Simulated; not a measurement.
# Timings for ZrZn31Se32: PBEsol and HSE06

The system is a supercell of composition ZrZn31Se32. A run at the HSE06 level (64 atoms, 1×1×1 shifted k mesh) took 55 s, on one NVIDIA GB200 GPU and 8 threads of an Arm Neoverse V2.

Cell: 64 atoms, edges of 11.267 Å, angles of 90°, 22.35 Å³ per atom. Single point with forces, populations and analysis of states, computed with an electronic-structure code. Settings: plane waves to 420 eV with PAW; a 1×1×1 shifted k mesh; no spin polarisation; symmetry off. HSE06 took 55 s on one NVIDIA GB200 GPU and 8 threads of an Arm Neoverse V2. Result: gap 0.69 eV, largest force 0.271 eV/Å.

Starting cell: 64 atoms, edges of 11.267 Å, angles of 90°, 22.35 Å³ per atom. Its atoms' positions may differ from those above. Relaxation of the atoms, run with an electronic-structure code. Further output: populations. Settings: plane waves to 420 eV with PAW; a 1×1×1 shifted k mesh; no spin polarisation; symmetry off. PBEsol took 7.0 s on one NVIDIA GB200 GPU and 8 threads of an Arm Neoverse V2. Result: no gap.

The HSE06 run was launched with `dft run in.yaml --threads 8 --pin off --max-ram 118750MiB --runs-dir r --events-out ev --progress --plain --backend cuda --devices 0, --max-vram 170GiB`.

Times are wall-clock times, each measured once on a host shared with other jobs, which makes it rough. Other jobs may have used the GPU too. The times of the program are those of a development build of December 2026. Gaps lie between the cell's highest filled and lowest empty level on the k mesh. The 1×1×1 mesh is coarse, and a denser one would cost more. Results belong to these settings; their convergence is not shown here.
